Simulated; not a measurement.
# CH5ClS at 11 levels of theory: results, times and hardware

CH5ClS (SMILES CCl.S) has 8 atoms, and is taken here as neutral and with spin multiplicity 1. A run at the CCSD(T)/def2-TZVPPD level (224 basis functions) needed 13 s, on 4 threads of an AMD EPYC 9R45 (Zen 5).

Neighbour distances: C–Cl 1.78 Å, S–H 1.34 Å, C–H 1.09 Å. No bond of normal length joins H2S and CH3Cl, which come within 2.63 Å. Single points, computed with an electronic-structure code. Hardware for each run: 4 threads of an AMD EPYC 9R45 (Zen 5).

| Method | Basis | Energy (hartree) | Correlation energy (hartree) | HOMO–LUMO gap (eV) | Wall time | Notes |
| --- | --- | --- | --- | --- | --- | --- |
| BLYP-D4 | def2-TZVPPD (224 functions) | −899.52279 | – | – | 0.65 s |  |
| PBE-D4 | def2-TZVPPD (224 functions) | −899.12859 | – | – | 0.55 s |  |
| B97M-V | def2-TZVPPD (224 functions) | −899.32575 | – | – | 1.8 s |  |
| r²SCAN-D4 | def2-TZVPPD (224 functions) | −899.46033 | – | – | 0.90 s |  |
| HF | STO-3G (28 functions) | −888.03418 | – | – | 0.05 s |  |
| B3LYP-D4 | def2-TZVPPD (224 functions) | −899.59585 | – | – | 0.75 s |  |
| HSE06-D4 | def2-TZVPPD (224 functions) | −899.18856 | – | – | 0.75 s |  |
| PBE0-D4 | def2-TZVPPD (224 functions) | −899.20692 | – | 7.51 | 0.75 s |  |
| B2PLYP | def2-TZVPPD (224 functions) | −899.24872 | – | – | 1.3 s | 11 frozen orbitals |
| MP2 | def2-QZVPPD (386 functions) | −898.49213 | −0.61685 | – | 3.6 s | 11 frozen orbitals |
| CCSD(T) | def2-TZVPPD (224 functions) | −898.50110 | −0.65104 | – | 13 s | 11 frozen orbitals |

On like hardware and at like settings, B2PLYP/def2-TZVPPD took about 0.74 times as long as B97M-V/def2-TZVPPD, and CCSD(T)/def2-TZVPPD about 7.1 times. A ratio under one can come from fewer iterations or a quieter host. No ratio to B97M-V/def2-TZVPPD is drawn for the other higher levels, because of different settings or a very short run.

The CCSD(T)/def2-TZVPPD run was launched with `dft run in.yaml --threads 4 --pin off --events-out ev --progress --plain --max-ram 9574MiB`.

Each time is the wall time of a single run on a host shared with other jobs, which makes it rough. The program was a development build of December 2026, and later builds may differ in speed. Unless noted, its times include a search for a lower state from other starts. Results belong to these settings; their convergence is not shown here.
